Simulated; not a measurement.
# C2H8BNSi: results and run times by method

C2H8BNSi (SMILES C=C([SiH3])BN) has 13 atoms, and is taken here as neutral and with spin multiplicity 1. A run at the CCSD(T)/def2-TZVPP level (278 basis functions) needed 3.1 min, on 4 threads of an Arm Neoverse V1.

Neighbour distances include: Si–C 1.86 Å, C–C 1.34 Å, B–N 1.39 Å, B–C 1.56 Å. Single points, run with an electronic-structure code. Each run used 4 threads of an Arm Neoverse V1.

| Method | Basis | Energy (hartree) | Correlation energy (hartree) | HOMO–LUMO gap (eV) | Dipole (D) | Wall time | Notes |
| --- | --- | --- | --- | --- | --- | --- | --- |
| BLYP-D4 | def2-TZVPP (278 functions) | −450.15372 | – | 4.65 | – | 2.5 s |  |
| revPBE-D4 | def2-TZVPP (278 functions) | −450.12968 | – | 4.68 | – | 2.4 s |  |
| B97M-V | def2-TZVPP (278 functions) | −450.14305 | – | 5.13 | – | 10 s |  |
| r²SCAN-D4 | def2-TZVPP (278 functions) | −450.08655 | – | 5.06 | 1.14 | 5.5 s | also forces |
| BHLYP-D4 | def2-TZVPP (278 functions) | −450.13193 | – | 8.82 | – | 3.4 s |  |
| HSE06-D4 | def2-TZVPP (278 functions) | −449.87737 | – | 5.98 | – | 3.6 s |  |
| PBE0-D4 | def2-TZVPP (278 functions) | −449.89444 | – | 6.76 | – | 3.3 s |  |
| B2PLYP | def2-TZVPP (278 functions) | −449.94566 | – | – | – | 6.5 s | 9 frozen orbitals |
| MP2 | def2-QZVPP (538 functions) | −449.39214 | −0.81475 | – | – | 30 s | 9 frozen orbitals |
| RPA@PBE | def2-TZVPP (278 functions) | −449.82349 | −1.31902 | – | – | 7.0 s | 9 frozen orbitals |
| CCSD(T) | def2-TZVPP (278 functions) | −449.41242 | −0.85153 | – | – | 3.1 min | 9 frozen orbitals |

With matching settings and hardware, B2PLYP/def2-TZVPP took about 2.6 times as long as BLYP-D4/def2-TZVPP, RPA@PBE/def2-TZVPP about 2.8 times and CCSD(T)/def2-TZVPP about 75 times. No ratio to BLYP-D4/def2-TZVPP is drawn for r²SCAN-D4/def2-TZVPP or MP2/def2-QZVPP, since the runs differ in settings.

Times are wall-clock times, each measured once on a host shared with other jobs, which makes it rough. The times of the program are those of a development build of December 2026. Unless noted, its times include a search for a lower state from other starts. Results belong to these settings; their convergence is not shown here.
